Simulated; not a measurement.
# Al2NH4O at 2 levels of theory: results, times and hardware

Al2NH4O (SMILES [NH-][Al+][O][AlH3-]) has 8 atoms, and is taken here with a charge of −1 and with spin multiplicity 1. A run at the r²SCAN-D4/def2-SVPD level (123 basis functions) took 0.94 s, on 2 threads of an Intel Xeon 6975P-C (Granite Rapids). Every run below took under ten seconds.

Neighbour distances: Al–O 1.64 to 1.77 Å, Al–N 1.71 Å, Al–H 1.62 Å, N–H 1.02 Å. Single points, computed with an electronic-structure code. Hardware for each run: 2 threads of an Intel Xeon 6975P-C (Granite Rapids).
- r²SCAN-D4 (def2-SVPD, 123 functions; no search from other starts): 0.94 s; energy −616.98485 hartree, HOMO–LUMO gap 3.15 eV
- HF (STO-3G, 32 functions): 0.08 s; energy −607.76121 hartree

No ratio is drawn from the two times, since the runs differ in settings.

The r²SCAN-D4/def2-SVPD run was launched with `dft run input.yaml --threads 2 --pin off --max-ram 4350MiB --events-out events.jsonl --progress --plain --runs-dir runs`.

Times are wall-clock times, each measured once on a host shared with other jobs, which makes it rough. The program was a development build of December 2026, and later builds may differ in speed. Unless noted, its times include a search for a lower state from other starts. Results belong to these settings; their convergence is not shown here.
